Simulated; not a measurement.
HfN: results and run times by method

The system is a crystal of composition HfN. A run at the r²SCAN level (4 atoms, 10×10×8 k mesh) finished in 26 s, on 2 threads of an Arm Neoverse V2. Every run below took under a minute.

Cell: 4 atoms, space group P4/nmm, edges of 3.857, 3.857 and 4.818 Å, angles of 90°, 17.92 Å³ per atom. Single points with forces, stress and populations, computed with an electronic-structure code. Settings: a 10×10×8 k mesh; no spin polarisation. Each run used 2 threads of an Arm Neoverse V2.

Method  Basis        Gap (eV)  Pressure (GPa)  Largest force (eV/Å)  Wall time  Notes
LDA     PAW, 420 eV  none      −7.9            0.784                 11 s
PBEsol  PAW, 420 eV  none      −4.4            0.409                 10 s
r²SCAN  PAW, 500 eV  none      −2.3            0.290                 26 s       also fields on a grid

No ratio to LDA is drawn for r²SCAN, since the runs differ in settings.

The r²SCAN run was launched with:
    dft run input.yaml --threads 2 --pin off --max-ram 2662MiB --backend cpu --events-out ev --progress --plain --runs-dir out

Times are wall-clock times, each measured once on a host shared with other jobs, which makes it rough. The times of the program are those of a development build of December 2026. The results hold for the settings shown, and need not be converged.
